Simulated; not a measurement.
TiSiH2 at 10 levels of theory: results, times and hardware

TiSiH2 has 4 atoms, and is taken here with a charge of +1 and with spin multiplicity 6, which need not be its ground state. A run at the RPA@PBE/def2-SVP level (59 basis functions) took 26 s, on 1 thread of an Arm Neoverse V1. Every run below took under five minutes.

Neighbour distances: Ti–Si 2.49 Å, Ti–H 1.74 Å. Single points, run with an electronic-structure code. Each run used 1 thread of an Arm Neoverse V1.

Method   Basis                    Energy (hartree)  Correlation energy (hartree)  Wall time  Notes
BLYP     def2-SVP (59 functions)  −1139.46702       –                             28 s       unrestricted
PBE      def2-SVP (59 functions)  −1139.06344       –                             28 s       unrestricted
r²SCAN   def2-SVP (59 functions)  −1139.37826       –                             64 s       unrestricted; also forces
HF       def2-SVP (59 functions)  −1137.86725       –                             15 s       unrestricted
B3LYP    def2-SVP (59 functions)  −1139.46577       –                             18 s       unrestricted
PBE0     def2-SVP (59 functions)  −1139.10025       –                             7.5 s      unrestricted; also forces
ωB97M-V  def2-SVP (59 functions)  −1139.32555       –                             64 s       unrestricted; also forces
B2PLYP   def2-SVP (59 functions)  −1139.02771       –                             40 s       14 frozen orbitals; unrestricted
MP2      STO-3G (29 functions)    −1126.17253       −0.09704                      0.48 s     no frozen orbitals; restricted open-shell; no search from other starts
RPA@PBE  def2-SVP (59 functions)  −1138.14894       −0.36500                      26 s       14 frozen orbitals; unrestricted

No ratio to PBE/def2-SVP is drawn for the higher levels, because of different settings or searches for a lower state.

The RPA@PBE/def2-SVP run was launched with:
    dft run in.yaml --threads 1 --pin off --events-out ev --progress --plain --max-ram 2393MiB

Each time is the wall time of a single run on a host shared with other jobs, which makes it rough. The times of the program are those of a development build of December 2026. Unless noted, its times include a search for a lower state from other starts. The results hold for the settings shown, and need not be converged.
